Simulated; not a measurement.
# What PBE and PBE0 cost for C24H15F5O3S2

C24H15F5O3S2 (SMILES O=S(=O)([O-])c1c(F)c(F)c(F)c(F)c1F.c1ccc([S+](c2ccccc2)c2ccccc2)cc1) has 49 atoms, and is taken here as neutral and with spin multiplicity 3, which need not be its ground state. A run at the PBE0-D4/def2-SVP level (559 basis functions) needed 48 s, on one NVIDIA H100 GPU and 2 threads of an AMD EPYC 7R13 (Zen 3).

Neighbour distances include: S–O 1.48 to 1.52 Å, C–S 1.80 to 1.84 Å, C–F 1.33 to 1.34 Å, C–C 1.40 to 1.41 Å. No bond of normal length joins C6F5O3S and C18H15S, which come within 2.02 Å. Single points, run with an electronic-structure code. Settings: def2-SVP (559 functions); unrestricted; no search from other starts; density fitting. Hardware for each run: one NVIDIA H100 GPU and 2 threads of an AMD EPYC 7R13 (Zen 3).

| Method | Energy (hartree) | Wall time | Notes |
| --- | --- | --- | --- |
| PBE-D4 | −2441.00837 | 63 s | started from an earlier run |
| PBE0-D4 | −2441.08277 | 48 s |  |

No cost ratio is given, since the runs differ in settings.

The PBE0-D4 run was launched with `dft run in.yaml --threads 2 --pin off --events-out ev --progress --plain --max-ram 32768MiB --backend cuda --devices 0, --max-vram 18GiB`.

Each time is the wall time of a single run on a shared host, where other jobs can slow it. Other jobs may have used the GPU too. The program was a development build of December 2026, and later builds may differ in speed. Results belong to these settings; their convergence is not shown here.
